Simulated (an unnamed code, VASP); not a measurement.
# What PBE and r²SCAN cost for Te

The system is a crystal of composition Te. A run at the r²SCAN level (3 atoms, 9×9×6 k mesh) finished in 5.7 min in VASP, with 1 MPI rank on an Intel Xeon Platinum 8259CL (Cascade Lake).

Cell: 3 atoms, space group P3_221, edges of 4.447, 4.447 and 5.915 Å, angles of 90°, 90° and 120°, 33.77 Å³ per atom. Single points with forces and stress, run with VASP 6.6.1. Settings: plane waves to 520 eV with PAW (Te); no spin polarisation.
- PBE (10×10×6 mesh): 1.7 min with 1 MPI rank on an AMD EPYC 7R13 (Zen 3); gap 0.54 eV, pressure 1.7 GPa, largest force 0.187 eV/Å
- r²SCAN (9×9×6 mesh; also fields on a grid): 5.7 min with 1 MPI rank on an Intel Xeon Platinum 8259CL (Cascade Lake); gap 0.33 eV, pressure 1.2 GPa, largest force 0.034 eV/Å

No ratio is drawn from the two times, since the runs differ in hardware and settings. The time of r²SCAN includes a first step with PBE, which took 50 s.

Starting cell: 3 atoms, space group P3_221, edges of 4.632, 4.632 and 5.902 Å, angles of 90°, 90° and 120°, 36.55 Å³ per atom. Relaxation of cell and atoms, run with the unnamed code. Settings: plane waves to 500 eV with PAW; a 6×6×6 k mesh; no spin polarisation; r²SCAN. Result: relaxed volume 36.50 Å³/atom, gap 0.61 eV.

Each step of the r²SCAN (VASP) run was launched with `mpirun -np 1 vasp_std > vasp.out`.

Times are wall-clock times, each measured once on a shared host, where other jobs can slow it. The unnamed code was a development build of December 2026. Gaps are read on the k mesh, which can miss the band edges. Results belong to these settings; their convergence is not shown here.
